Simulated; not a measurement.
# The cost of calculations on BSi2N2H9

BSi2N2H9 (SMILES [BH2-]1[NH2+][SiH2]N[SiH2]1) has 14 atoms, and is taken here as neutral and with spin multiplicity 1. A run at the CCSD(T)/def2-SVP level (123 basis functions) took 13 s, on 2 threads of an Intel Xeon Platinum 8259CL (Cascade Lake). Every run below took under a minute.

Neighbour distances include: Si–N 1.70 to 1.84 Å, B–Si 2.03 Å, B–N 1.66 Å, Si–H 1.49 to 1.51 Å. Single points, computed with an electronic-structure code. Each one ran with 2 threads of an Intel Xeon Platinum 8259CL (Cascade Lake).

| Method | Basis | Energy (hartree) | Correlation energy (hartree) | Wall time | Notes |
| --- | --- | --- | --- | --- | --- |
| MP2 | def2-TZVPP (303 functions) | −717.64177 | −0.79891 | 11 s | 13 frozen orbitals |
| CCSD(T) | def2-SVP (123 functions) | −717.20087 | −0.72808 | 13 s | 13 frozen orbitals |

No cost ratio is given, since the runs differ in settings.

Another geometry was used too. Neighbour distances include: Si–N 1.69 to 1.81 Å, B–Si 1.97 Å, B–N 1.66 Å, Si–H 1.47 to 1.49 Å. Single point, computed with an electronic-structure code. Settings: def2-SVP (123 functions); no search from other starts. r²SCAN-D4 took 2.6 s on 2 threads of an Intel Xeon Platinum 8259CL (Cascade Lake). Result: energy −718.39962 hartree, HOMO–LUMO gap 5.60 eV.

The CCSD(T)/def2-SVP run was launched with `dft run input.yaml --threads 2 --pin off --max-ram 5220MiB --events-out events.jsonl --progress --plain --runs-dir runs`.

Each time is the wall time of a single run on a host shared with other jobs, which makes it rough. The program was a development build of December 2026, and later builds may differ in speed. Unless noted, its times include a search for a lower state from other starts. The results hold for the settings shown, and need not be converged.
